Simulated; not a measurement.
# C2H4S2 at 2 levels of theory: results, times and hardware

C2H4S2 (SMILES C1CSS1) has 8 atoms, and is taken here as neutral and with spin multiplicity 3, which need not be its ground state. A run at the HSE06-D3(BJ)/pcseg-2 level (184 basis functions) finished in 7.5 s, on 2 threads of an Arm Neoverse V1.

Neighbour distances: S–S 2.11 Å, C–S 1.83 Å, C–C 1.52 Å, C–H 1.09 Å. Single points with forces, computed with an electronic-structure code. Settings: unrestricted. Each one ran with 2 threads of an Arm Neoverse V1.
- HSE06-D3(BJ) (pcseg-2, 184 functions): 7.5 s; energy −874.58162 hartree, dipole 2.48 D
- ωB97X (x2c-TZVPPall, 202 functions; no search from other starts): 13 s; energy −877.13390 hartree, dipole 2.45 D

No cost ratio is given, since the runs differ in settings.

The HSE06-D3(BJ)/pcseg-2 run was launched with `dft run in.yaml --threads 2 --pin off --events-out ev --progress --plain --max-ram 4352MiB`.

Each time is the wall time of a single run on a shared host, where other jobs can slow it. The program was a development build of December 2026, and later builds may differ in speed. Unless noted, its times include a search for a lower state from other starts. Results belong to these settings; their convergence is not shown here.
